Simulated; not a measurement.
# Timings for CH5NaOSi2: HF and r²SCAN

CH5NaOSi2 has 10 atoms, and is taken here as neutral and with spin multiplicity 1. A run at the r²SCAN-D4/def2-SVP level (104 basis functions) finished in 2.1 s, on 2 threads of an Arm Neoverse V2. Every run below took under ten seconds.

Neighbour distances include: Na–Si 3.17 Å, Si–O 1.53 Å, Si–C 1.80 to 1.82 Å, Na–O 2.03 Å. Single points, run with an electronic-structure code. Each run used 2 threads of an Arm Neoverse V2.
- r²SCAN-D4 (def2-SVP, 104 functions; no search from other starts): 2.1 s; energy −857.12283 hartree
- HF (STO-3G, 42 functions): 0.14 s; energy −845.03306 hartree

No cost ratio is given, since the runs differ in settings.

The r²SCAN-D4/def2-SVP run was launched with `dft run input.yaml --threads 2 --pin off --max-ram 4350MiB --events-out events.jsonl --progress --plain --runs-dir runs`.

Each time is the wall time of a single run on a host shared with other jobs, which makes it rough. The program was a development build of December 2026, and later builds may differ in speed. Unless noted, its times include a search for a lower state from other starts. The results hold for the settings shown, and need not be converged.
